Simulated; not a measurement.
# Timings for C2H5AlO: PBE, CCSD(T) and more

C2H5AlO has 9 atoms, and is taken here as neutral and with spin multiplicity 1. A run at the CCSD(T)/def2-TZVPP level (205 basis functions) took 69 s, on 2 threads of an Arm Neoverse V2. Every run below took under five minutes.

Neighbour distances include: Al–O 1.80 Å, Al–C 2.26 to 2.40 Å, C–O 1.32 Å, C–C 1.36 Å. Single points, run with an electronic-structure code. Settings: def2-TZVPP (205 functions). Each run used 2 threads of an Arm Neoverse V2.
- PBE-D4: 2.2 s; energy −396.62172 hartree
- r²SCAN-D4: 4.9 s; energy −396.83273 hartree
- B3LYP-D4: 2.7 s; energy −396.98186 hartree
- PBE0-D4: 3.0 s; energy −396.65301 hartree, HOMO–LUMO gap 6.85 eV
- ωB97M-V: 10 s; energy −396.86270 hartree
- CCSD(T) (8 frozen orbitals): 69 s; energy −396.20291 hartree, correlation energy −0.70358 hartree

With matching settings and hardware, r²SCAN-D4 took about 2.2 times as long as PBE-D4, ωB97M-V about 4.5 times and CCSD(T) about 31 times.

The CCSD(T) run was launched with `dft run in.yaml --threads 2 --pin off --events-out ev --progress --plain --max-ram 4352MiB`.

Each time is the wall time of a single run on a shared host, where other jobs can slow it. The program was a development build of December 2026, and later builds may differ in speed. Unless noted, its times include a search for a lower state from other starts. Results belong to these settings; their convergence is not shown here.
